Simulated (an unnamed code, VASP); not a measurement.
# W3Se2S4: PBEsol and r²SCAN

The system is a crystal of composition W3Se2S4. A relaxation of cell and atoms at the r²SCAN+rVV10 level (9 atoms, 8×8×4 k mesh) took 5.1 min in the unnamed code, on 4 threads of an Intel Xeon at 2.7 GHz.

Starting cell: 9 atoms, space group C2/m, edges of 7.008, 7.008 and 10.180 Å, angles of 133.6°, 133.6° and 26.2°, 17.31 Å³ per atom. Relaxation of cell and atoms, run with the unnamed code. Settings: plane waves to 500 eV with PAW; an 8×8×4 k mesh; no spin polarisation. r²SCAN+rVV10 took 5.1 min on 4 threads of an Intel Xeon at 2.7 GHz. Result: relaxed volume 17.73 Å³/atom, no gap.

The cell is the same as at the start above. Single point with forces and stress, computed with VASP 6.6.1. Settings: plane waves to 500 eV with PAW (S, Se, W_sv); a 6×6×2 k mesh; no spin polarisation; PBEsol with 1 MPI rank on an Intel Xeon (Emerald Rapids). Result: no gap, pressure 0.3 GPa, largest force 0.030 eV/Å.

The r²SCAN+rVV10 run was launched with `dft run input.yaml --threads 4 --pin off --max-ram 4608MiB --backend cpu --events-out ev --progress --plain --runs-dir out`.

Each time is the wall time of a single run on a shared host, where other jobs can slow it. The times of the unnamed code are those of a development build of December 2026. The results hold for the settings shown, and need not be converged.
